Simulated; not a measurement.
# What PBE and r²SCAN cost for BaNb4O6

The system is a crystal of composition BaNb4O6. A relaxation of cell and atoms at the r²SCAN level (11 atoms, 10×10×6 k mesh) finished in 10 min, on 1 thread of an Arm Neoverse V2.

Starting cell: 11 atoms, space group P4/mmm, edges of 4.207, 4.207 and 8.266 Å, angles of 90°, 13.30 Å³ per atom. Relaxations of cell and atoms, computed with an electronic-structure code. Settings: a 10×10×6 k mesh; no spin polarisation.

| Method | Basis | Relaxed volume (Å³/atom) | Gap (eV) | Wall time | Hardware |
| --- | --- | --- | --- | --- | --- |
| PBE | PAW, 420 eV | 13.32 | none | 3.7 min | 1 thread, Arm Neoverse V1 |
| r²SCAN | PAW, 500 eV | 13.12 | none | 10 min | 1 thread, Arm Neoverse V2 |

No ratio is drawn from the two times, since the runs differ in hardware and settings.

The r²SCAN run was launched with `dft run input.yaml --threads 1 --pin off --max-ram 2560MiB --backend cpu --events-out ev --progress --plain --runs-dir out`.

Each time is the wall time of a single run on a shared host, where other jobs can slow it. The program was a development build of December 2026, and later builds may differ in speed. The results hold for the settings shown, and need not be converged.
